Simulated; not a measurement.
# GePH6O at 3 levels of theory: results, times and hardware

GePH6O (SMILES [OH2+][GeH-][PH3+]) has 9 atoms, and is taken here with a charge of +1 and with spin multiplicity 1. A run at the CCSD(T)/def2-TZVP level (152 basis functions) finished in 32 s, on 2 threads of an AMD EPYC 7R43 (Zen 3). Every run below took under a minute.

Neighbour distances include: Ge–P 2.51 Å, Ge–O 2.23 Å, Ge–H 1.62 Å, P–H 1.38 Å. Single points, computed with an electronic-structure code. Each one ran with 2 threads of an AMD EPYC 7R43 (Zen 3).
- r²SCAN-D4 (def2-SVP, 94 functions; no search from other starts): 2.0 s; energy −2496.42229 hartree, HOMO–LUMO gap 4.24 eV
- HF (STO-3G, 38 functions): 0.24 s; energy −2465.81500 hartree

No ratio is drawn from the two times, since the runs differ in settings.

Another geometry was used too. Neighbour distances include: Ge–P 2.51 Å, Ge–O 2.13 Å, Ge–H 1.59 Å, P–H 1.41 to 1.42 Å. Single point, computed with an electronic-structure code. Settings: def2-TZVP (152 functions). CCSD(T) (15 frozen orbitals) took 32 s on 2 threads of an AMD EPYC 7R43 (Zen 3). Result: energy −2494.96371 hartree, correlation energy −0.69296 hartree.

The CCSD(T)/def2-TZVP run was launched with `dft run input.yaml --threads 2 --pin off --max-ram 4350MiB --events-out events.jsonl --progress --plain --runs-dir runs`.

Each time is the wall time of a single run on a host shared with other jobs, which makes it rough. The times of the program are those of a development build of December 2026. Unless noted, its times include a search for a lower state from other starts. The results hold for the settings shown, and need not be converged.
